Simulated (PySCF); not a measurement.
# What revPBE and PBE0 cost for C8H8

C8H8 (SMILES C=CC#CC=CC=C) has 16 atoms, and is taken here as neutral and with spin multiplicity 1. An NMR calculation at the PBE0/pcSseg-1 level (176 basis functions) needed 20 s in PySCF, on 1 thread of an Arm Neoverse V2.

Neighbour distances: C–C 1.21 to 1.44 Å, C–H 1.08 Å. NMR calculations with field gradients and a triplet excitation, computed with PySCF 2.14.0 (with in-house routines). Settings: pcSseg-1 (176 functions); density fitting. Each run used 1 thread of an Arm Neoverse V2.

| Method | Mean C shielding (ppm) | Mean H shielding (ppm) | HOMO–LUMO gap (eV) | Wall time | Notes |
| --- | --- | --- | --- | --- | --- |
| revPBE | 58.8 | 25.53 | 2.69 | 34 s | continuum solvent, tetrahydrofuran |
| PBE0 | 60.4 | 25.60 | 4.29 | 20 s |  |

No cost ratio is given, since the runs differ in settings.

Each time is the wall time of a single run on a host shared with other jobs, which makes it rough. The results hold for the settings shown, and need not be converged.
